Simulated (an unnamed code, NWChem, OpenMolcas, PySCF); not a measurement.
The cost of calculations on CCl2

CCl2 has 3 atoms, and is taken here with a charge of +1 and with spin multiplicity 2. A run at the CCSD(T)/def2-QZVPP level (197 basis functions) finished in 49 s in the unnamed code, on 4 threads of an Arm Neoverse V1.

Neighbour distances: C–Cl 1.71 Å. Single points, run with the unnamed code. Settings: unrestricted.

Method   Basis                       Energy (hartree)  Correlation energy (hartree)  Wall time  Hardware                                            Notes
BLYP     def2-QZVPP (197 functions)  −958.11259        –                             16 s       1 thread, Arm Neoverse V1
PBE      def2-QZVPP (197 functions)  −957.69854        –                             17 s       1 thread, Arm Neoverse V1
B97M-V   def2-QZVPP (197 functions)  −957.86502        –                             18 s       1 thread, Arm Neoverse V1
r²SCAN   def2-QZVPP (197 functions)  −958.02681        –                             12 s       1 thread, Arm Neoverse V1
HF       def2-QZVPP (197 functions)  −956.48202        –                             8.5 s      1 thread, Arm Neoverse V1
B3LYP    def2-QZVPP (197 functions)  −958.13416        –                             8.5 s      1 thread, Arm Neoverse V1
PBE0     def2-QZVPP (197 functions)  −957.75433        –                             8.5 s      1 thread, Arm Neoverse V1
ωB97M-V  def2-QZVPP (197 functions)  −958.04120        –                             21 s       1 thread, Arm Neoverse V1
B2PLYP   def2-QZVPP (197 functions)  −957.82532        –                             14 s       1 thread, Arm Neoverse V1                           11 frozen orbitals
CCSD(T)  def2-TZVPP (115 functions)  −957.01300        −0.55832                      7.0 s      1 × NVIDIA H100 + 2 threads, AMD EPYC 7R13 (Zen 3)  11 frozen orbitals
CCSD(T)  def2-QZVPP (197 functions)  −957.08330        −0.60127                      49 s       4 threads, Arm Neoverse V1                          11 frozen orbitals

No ratio to PBE/def2-QZVPP is drawn for the higher levels, because of different hardware or settings or searches for a lower state.

Another geometry was used too. Neighbour distances: C–Cl 1.58 Å. Single points, computed with PySCF 2.14.0. Settings: def2-TZVPP (115 functions); unrestricted; density fitting. Each run used 1 thread of an Intel Xeon at 2.5 GHz (Skylake/Cascade Lake).

Method     Energy (hartree)  Correlation energy (hartree)  Notes
PBE-D4     −957.69840        –
r²SCAN-D4  −958.03003        –
ωB97M-V    −958.04731        –
PBE-QIDH   −957.57723        –                             11 frozen orbitals
CCSD(T)    −957.04421        −0.55222                      11 frozen orbitals

No ratio to PBE-D4 is drawn for the higher levels, because of possibly different loads on the hosts.

Neighbour distances: C–Cl 1.71 Å. Single points, computed with OpenMolcas 26.06. Settings: STO-3G (23 functions); unrestricted. Each one ran with 1 thread of an Arm Neoverse V2.

Method  Energy (hartree)
PBE     −947.11167
r²SCAN  −947.52513
HF      −946.11583
PBE0    −947.23928

The geometry is the same as just above. Single point, run with NWChem 7.3.0. Settings: cc-pVTZ (98 functions); unrestricted. MP2 (11 frozen orbitals) result: energy −956.95746 hartree, correlation energy −0.48965 hartree.

The CCSD(T)/def2-QZVPP run was launched with:
    dft run in.yaml --threads 4 --pin off --events-out ev --progress --plain --max-ram 9574MiB

Times are wall-clock times, each measured once on a host shared with other jobs, which makes it rough. Other jobs may have used the GPU too. The unnamed code was a development build of December 2026, and later builds may differ in speed. Unless noted, its times include a search for a lower state from other starts. The results hold for the settings shown, and need not be converged.
